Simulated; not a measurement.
# The cost of calculations on CH3CaO

CH3CaO (SMILES C[O][Ca]) has 6 atoms, and is taken here as neutral and with spin multiplicity 2. A geometry optimisation at the B2PLYP/def2-TZVPP level (140 basis functions) finished in 54 s, on 2 threads of an Intel Xeon Platinum 8488C (Sapphire Rapids).

Neighbour distances at the start: Ca–O 1.97 Å, C–O 1.38 Å, C–H 1.10 Å. Geometry optimisations, run with an electronic-structure code. Settings: def2-TZVPP (140 functions); unrestricted. Each run used 2 threads of an Intel Xeon Platinum 8488C (Sapphire Rapids).
- PBE-D4: 12 s; energy −792.43457 hartree, dipole 1.07 D
- r²SCAN-D4: 26 s; energy −792.68766 hartree, dipole 1.16 D
- B3LYP-D4: 17 s; energy −792.81825 hartree, dipole 1.45 D
- B2PLYP (7 frozen orbitals): 54 s; energy −792.55012 hartree

No ratio to PBE-D4 is drawn for r²SCAN-D4, B3LYP-D4 or B2PLYP, because of possibly different numbers of steps.

The B2PLYP run was launched with `dft run input.yaml --threads 2 --pin off --max-ram 5120MiB --backend cpu --events-out ev --progress --plain --runs-dir out`.

Times are wall-clock times, each measured once on a shared host, where other jobs can slow it. The times of the program are those of a development build of December 2026. Unless noted, its times include a search for a lower state from other starts. The results hold for the settings shown, and need not be converged.
